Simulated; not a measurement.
Si3H2F2 at 2 levels of theory: results, times and hardware

Si3H2F2 (SMILES F[SiH2][Si](F)=[Si]) has 7 atoms, and is taken here as neutral and with spin multiplicity 1. A run at the r²SCAN-D4/def2-SVP level (92 basis functions) finished in 3.9 s, on 1 thread of an Arm Neoverse V2. Every run below took under ten seconds.

Neighbour distances: Si–Si 2.20 to 2.29 Å, Si–F 1.63 to 1.67 Å, Si–H 1.47 Å. Single points, run with an electronic-structure code. Hardware for each run: 1 thread of an Arm Neoverse V2.

Method     Basis                    Energy (hartree)  HOMO–LUMO gap (eV)  Wall time  Notes
r²SCAN-D4  def2-SVP (92 functions)  −1068.75290       0.74                3.9 s      no search from other starts
HF         STO-3G (39 functions)    −1053.91072       –                   0.36 s

No ratio is drawn from the two times, since the runs differ in settings.

The r²SCAN-D4/def2-SVP run was launched with:
    dft run input.yaml --threads 1 --pin off --max-ram 2610MiB --events-out events.jsonl --progress --plain --runs-dir runs

Each time is the wall time of a single run on a host shared with other jobs, which makes it rough. The program was a development build of December 2026, and later builds may differ in speed. Unless noted, its times include a search for a lower state from other starts. The results hold for the settings shown, and need not be converged.
